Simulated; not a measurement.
# The cost of calculations on CH3AlGaSi

CH3AlGaSi has 7 atoms, and is taken here as neutral and with spin multiplicity 2. A run at the r²SCAN-D4/def2-SVP level (97 basis functions) needed 3.6 s, on 2 threads of an Intel Xeon Platinum 8375C (Ice Lake). Every run below took under ten seconds.

Neighbour distances include: Ga–Si 2.57 Å, Al–Si 2.67 Å, Si–C 1.83 Å, Al–C 1.93 Å. Single points, run with an electronic-structure code. Settings: unrestricted. Each run used 2 threads of an Intel Xeon Platinum 8375C (Ice Lake).

| Method | Basis | Energy (hartree) | Wall time | Notes |
| --- | --- | --- | --- | --- |
| r²SCAN-D4 | def2-SVP (97 functions) | −2496.04947 | 3.6 s | no search from other starts |
| HF | STO-3G (44 functions) | −2464.59695 | 9.3 s |  |

No ratio is drawn from the two times, since the runs differ in settings. ⟨S²⟩ of the unrestricted determinant reaches 2.45, against 0.75 for a pure spin state.

The r²SCAN-D4/def2-SVP run was launched with `dft run input.yaml --threads 2 --pin off --max-ram 4350MiB --events-out events.jsonl --progress --plain --runs-dir runs`.

Each time is the wall time of a single run on a host shared with other jobs, which makes it rough. The times of the program are those of a development build of December 2026. Unless noted, its times include a search for a lower state from other starts. Results belong to these settings; their convergence is not shown here.
